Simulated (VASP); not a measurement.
# The cost of calculations on Mg3TeSe2

The system is a crystal of composition Mg3TeSe2. A run at the r²SCAN level (6 atoms, 12×12×4 k mesh) finished in 18 min in VASP, with 1 MPI rank on an AMD EPYC (Zen 5).

Cell: 6 atoms, space group P-3m1, edges of 4.008, 4.008 and 9.823 Å, angles of 90°, 90° and 120°, 22.77 Å³ per atom. Single points with forces and stress, run with VASP 6.6.1. Settings: a 12×12×4 k mesh; no spin polarisation. Each run used 1 MPI rank on an AMD EPYC (Zen 5).

| Method | Basis | Gap (eV) | Pressure (GPa) | Largest force (eV/Å) | Wall time |
| --- | --- | --- | --- | --- | --- |
| PBE | PAW (Mg, Se, Te), 600 eV | 0.47 | −0.1 | 0.004 | 2.7 min |
| r²SCAN | PAW (Mg, Se, Te), 660 eV | 1.02 | −1.2 | 0.005 | 18 min |

No cost ratio is given, since the runs differ in settings. The time of r²SCAN includes a first step with PBE, which took 3.4 min.

Each step of the r²SCAN run was launched with `mpirun -np 1 vasp_std > vasp.out`.

Each time is the wall time of a single run on a host shared with other jobs, which makes it rough. Gaps are read on the k mesh, which can miss the band edges. Results belong to these settings; their convergence is not shown here.
